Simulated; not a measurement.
# C5H3ClN2 at 3 levels of theory: results, times and hardware

C5H3ClN2 (SMILES C#Cc1n[nH]cc1Cl) has 11 atoms, and is taken here as neutral and with spin multiplicity 1. A run at the CCSD(T)/def2-SVP level (131 basis functions) took 44 s, on 2 threads of an Intel Xeon at 2.7 GHz. Every run below took under a minute.

Neighbour distances include: C–Cl 1.72 Å, N–N 1.33 Å, C–N 1.34 to 1.36 Å, C–C 1.21 to 1.43 Å. Single points, run with an electronic-structure code. Each run used 2 threads of an Intel Xeon at 2.7 GHz.

| Method | Basis | Energy (hartree) | Correlation energy (hartree) | Wall time | Notes |
| --- | --- | --- | --- | --- | --- |
| MP2 | def2-TZVPP (301 functions) | −760.85939 | −1.36000 | 26 s | 12 frozen orbitals |
| CCSD(T) | def2-SVP (131 functions) | −760.18031 | −1.17848 | 44 s | 12 frozen orbitals |

No cost ratio is given, since the runs differ in settings.

Another geometry was used too. Neighbour distances include: C–Cl 1.71 Å, N–N 1.32 Å, C–N 1.33 to 1.35 Å, C–C 1.20 to 1.42 Å. Single point, run with an electronic-structure code. Settings: def2-SVP (131 functions); no search from other starts. r²SCAN-D4 took 3.9 s on 2 threads of an Intel Xeon at 2.7 GHz. Result: energy −761.37793 hartree, HOMO–LUMO gap 4.85 eV.

The CCSD(T)/def2-SVP run was launched with `dft run input.yaml --threads 2 --pin off --max-ram 5220MiB --events-out events.jsonl --progress --plain --runs-dir runs`.

Each time is the wall time of a single run on a shared host, where other jobs can slow it. The program was a development build of December 2026, and later builds may differ in speed. Unless noted, its times include a search for a lower state from other starts. The results hold for the settings shown, and need not be converged.
